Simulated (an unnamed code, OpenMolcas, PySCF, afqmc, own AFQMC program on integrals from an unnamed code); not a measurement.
# How long does CCSDT(Q) take for PH3?

PH3 has 4 atoms, and is taken here with a charge of +1 and with spin multiplicity 2. A run at the CCSDT(Q)/cc-pVTZ level (76 basis functions) finished in 75 s in the unnamed code, on 1 thread of an Arm Neoverse V1.

Neighbour distances: P–H 1.40 Å. The geometry need not be a minimum. Single points, computed with the unnamed code.

| Method | Basis | Energy (hartree) | Correlation energy (hartree) | Wall time | Hardware | Notes |
| --- | --- | --- | --- | --- | --- | --- |
| PBE | cc-pVTZ (76 functions) | −342.62706 | – | 0.93 s | 1 thread, Arm Neoverse V1 | unrestricted |
| B97M-V | cc-pVTZ (76 functions) | −342.70231 | – | 4.6 s | 1 thread, Arm Neoverse V1 | unrestricted |
| r²SCAN | cc-pVTZ (76 functions) | −342.76801 | – | 2.3 s | 1 thread, Arm Neoverse V1 | unrestricted |
| HF | cc-pVTZ (76 functions) | −342.17298 | – | 0.30 s | 1 thread, Arm Neoverse V1 | unrestricted |
| B3LYP | cc-pVTZ (76 functions) | −342.81882 | – | 1.2 s | 1 thread, Arm Neoverse V1 | unrestricted |
| PBE0 | cc-pVTZ (76 functions) | −342.66265 | – | 1.1 s | 1 thread, Arm Neoverse V1 | unrestricted |
| ωB97M-V | cc-pVTZ (76 functions) | −342.75738 | – | 3.8 s | 1 thread, Arm Neoverse V1 | unrestricted |
| B2PLYP | cc-pVTZ (76 functions) | −342.66856 | – | 1.5 s | 1 thread, Arm Neoverse V1 | 5 frozen orbitals; unrestricted |
| MP2 | def2-mTZVP (31 functions) | −342.26698 | −0.11593 | 0.24 s | 1 thread, Arm Neoverse V1 | no frozen orbitals; unrestricted; also forces |
| RPA@PBE | cc-pVTZ (76 functions) | −342.44048 | −0.28172 | 1.3 s | 1 thread, Arm Neoverse V1 | 5 frozen orbitals; unrestricted |
| SC-NEVPT2(3,3) | 6-31G (19 functions) | −342.13708 | – | 0.18 s | 1 thread, Arm Neoverse V1 | frozen core; restricted open-shell |
| CCSD(T) | cc-pVTZ (76 functions) | −342.33430 | −0.16132 | 1.6 s | 1 thread, Arm Neoverse V1 | 5 frozen orbitals; unrestricted |
| CCSD(T) | def2-QZVPP (160 functions) | −342.34979 | −0.16986 | 5.0 s | 4 threads, Arm Neoverse V2 | 5 frozen orbitals; unrestricted |
| CCSDT(Q) | cc-pVTZ (76 functions) | −342.33523 | −0.16224 | 75 s | 1 thread, Arm Neoverse V1 | 5 frozen orbitals; unrestricted |
| CCSDTQ | 6-31G (19 functions) | −342.15404 | −0.07250 | 9.5 s | 1 thread, Arm Neoverse V1 | 5 frozen orbitals; unrestricted |
| full CI | 6-31G (19 functions) | −342.15404 | – | 0.90 s | 1 thread, Arm Neoverse V1 | 5 frozen orbitals; restricted open-shell |
| full CI | cc-pVDZ (33 functions) | −342.28916 | – | 5.5 s | 1 × NVIDIA H100 + 2 threads, AMD EPYC 7R13 (Zen 3) | 5 frozen orbitals; restricted open-shell |

No ratio to PBE/cc-pVTZ is drawn for the higher levels, because of different hardware or settings or searches for a lower state. CCSDT(Q)/cc-pVTZ lies 0.93 millihartree below CCSD(T)/cc-pVTZ.

Another geometry was used too. Neighbour distances: P–H 1.43 Å. The geometry need not be a minimum. Single point, computed with afqmc (an in-house AFQMC program). Settings: def2-TZVP (55 functions); unrestricted; 7 correlated electrons; integrals made beforehand. AFQMC/CISD (phaseless, with the CISD trial state; statistical error 0.04 millihartree) on one NVIDIA H100 GPU and 2 threads of an AMD EPYC 7R13 (Zen 3). Result: energy −342.29314 hartree.

Another geometry was used too. Neighbour distances: P–H 1.42 Å. Single points, run with PySCF 2.14.0. Settings: 6-31G (19 functions); unrestricted. Each run used 1 thread of an Arm Neoverse V2.

| Method | Energy (hartree) | Correlation energy (hartree) | Notes |
| --- | --- | --- | --- |
| PBE | −342.53180 | – |  |
| r²SCAN | −342.66812 | – |  |
| B3LYP | −342.71703 | – |  |
| B2PLYP | −342.53259 | – | 5 frozen orbitals |
| MP2 | −342.09985 | −0.05412 | 5 frozen orbitals |
| CISD | −342.11924 | −0.07352 | 5 frozen orbitals |
| CCSD(T) | −342.12224 | −0.07651 | 5 frozen orbitals |
| CCSDT | −342.12251 | −0.07678 | 5 frozen orbitals |

No ratio to PBE is drawn for the higher levels, because of a very short run. CCSDT lies 0.27 millihartree below CCSD(T).

The geometry is the same as just above. Single points, computed with OpenMolcas 26.06. Settings: STO-3G (12 functions). Hardware for each run: 1 thread of an Arm Neoverse V2.

| Method | Energy (hartree) | Notes |
| --- | --- | --- |
| PBE | −338.77072 | unrestricted |
| r²SCAN | −338.93006 | unrestricted |
| HF | −338.36184 | unrestricted |
| PBE0 | −338.82364 | unrestricted |
| CCSD(T) | −338.42464 | 5 frozen orbitals; restricted open-shell |

The CCSDT(Q)/cc-pVTZ run was launched with `dft run in.yaml --threads 1 --pin off --events-out ev --progress --plain --max-ram 2393MiB`.

Each time is the wall time of a single run on a shared host, where other jobs can slow it. Other jobs may have used the GPU too. The times of the unnamed code are those of a development build of December 2026. Unless noted, its times include a search for a lower state from other starts. The results hold for the settings shown, and need not be converged.
